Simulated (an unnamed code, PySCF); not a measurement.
# CH9Ge2OP: results and run times by method

CH9Ge2OP (SMILES [PH2][GeH2][CH2][O][GeH3]) has 14 atoms, and is taken here as neutral and with spin multiplicity 1.

Neighbour distances include: Ge–P 2.30 Å, Ge–O 1.74 Å, Ge–C 2.00 Å, C–O 1.41 Å. Single points, computed with the unnamed code. Hardware for each run: 4 threads of an Arm Neoverse V1.

| Method | Basis | Energy (hartree) | Wall time | Notes |
| --- | --- | --- | --- | --- |
| r²SCAN-D4 | def2-SVP (155 functions) | −4613.26940 | 2.5 s | no search from other starts |
| HF | STO-3G (64 functions) | −4556.95561 | 0.36 s |  |

No cost ratio is given, since the runs differ in settings.

Another geometry was used too. Neighbour distances include: Ge–P 2.29 Å, Ge–O 1.75 Å, Ge–C 2.00 Å, C–O 1.42 Å. NMR calculation with field gradients, run with PySCF 2.14.0 (with in-house routines). Settings: pcSseg-1 (185 functions); density fitting; PBE0. Result: mean C shielding 122.3 ppm, mean H shielding 28.05 ppm, HOMO–LUMO gap 7.48 eV.

The r²SCAN-D4/def2-SVP run was launched with `dft run input.yaml --threads 4 --pin off --max-ram 7830MiB --events-out events.jsonl --progress --plain --runs-dir runs`.

Times are wall-clock times, each measured once on a host shared with other jobs, which makes it rough. The times of the unnamed code are those of a development build of December 2026. Unless noted, its times include a search for a lower state from other starts. Results belong to these settings; their convergence is not shown here.
